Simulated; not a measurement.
# CFSTe at 2 levels of theory: results, times and hardware

CFSTe (SMILES FC#[Te][S-]) has 4 atoms, and is taken here with a charge of −1 and with spin multiplicity 1. A run at the r²SCAN-D4/def2-SVPD level (105 basis functions) finished in 9.4 s, on 1 thread of an Intel Xeon at 2.5 GHz (Skylake/Cascade Lake).

Neighbour distances: Te–S 2.33 Å, C–Te 2.04 Å, C–F 1.40 Å. Single points, computed with an electronic-structure code. Each one ran with 1 thread of an Intel Xeon at 2.5 GHz (Skylake/Cascade Lake).
- r²SCAN-D4 (def2-SVPD, 105 functions; no search from other starts; core potential): 9.4 s; energy −803.93652 hartree
- HF (STO-3G, 46 functions): 5.7 s; energy −7075.49561 hartree

No ratio is drawn from the two times, since the runs differ in settings. A busy host probably lengthened the runs of r²SCAN-D4/def2-SVPD and HF/STO-3G.

The r²SCAN-D4/def2-SVPD run was launched with `dft run input.yaml --threads 1 --pin off --max-ram 2610MiB --events-out events.jsonl --progress --plain --runs-dir runs`.

Each time is the wall time of a single run on a shared host, where other jobs can slow it. The program was a development build of December 2026, and later builds may differ in speed. Unless noted, its times include a search for a lower state from other starts. Results belong to these settings; their convergence is not shown here.
